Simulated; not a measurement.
# How long does HSE06 take for Si20C25NH5?

The system is a slab of composition Si20C25NH5. A run at the HSE06-D3(BJ) level (51 atoms, 3×2×1 k mesh) finished in 2.5 min, on 8 threads of an Intel Xeon 6975P-C (Granite Rapids). Every run below took under five minutes.

Cell: 51 atoms, edges of 6.166, 8.720 and 21.666 Å, angles of 90°. Single points, run with an electronic-structure code. Settings: a 3×2×1 k mesh; no spin polarisation. Each one ran with 8 threads of an Intel Xeon 6975P-C (Granite Rapids).

| Method | Basis | Gap (eV) | Largest force (eV/Å) | Wall time | Notes |
| --- | --- | --- | --- | --- | --- |
| PBE | PAW, 420 eV | 0.01 | 3.317 | 7.7 s | also forces |
| PBEsol | PAW, 420 eV | none | 3.380 | 7.9 s | also forces |
| r²SCAN | PAW, 500 eV | 0.08 | 3.797 | 18 s | also forces |
| HSE06-D3(BJ) | PAW, 420 eV | 0.53 | – | 2.5 min |  |

No ratio to PBE is drawn for r²SCAN or HSE06-D3(BJ), since the runs differ in settings. The gap is 0.52 eV wider with HSE06-D3(BJ) than with PBE. The forces show that the atoms are well away from equilibrium.

The HSE06-D3(BJ) run was launched with `dft run input.yaml --threads 8 --pin off --max-ram 15360MiB --backend cpu --events-out ev --progress --plain --runs-dir out`.

Times are wall-clock times, each measured once on a host shared with other jobs, which makes it rough. The times of the program are those of a development build of December 2026. Gaps lie between the cell's highest filled and lowest empty level on the k mesh. Results belong to these settings; their convergence is not shown here.
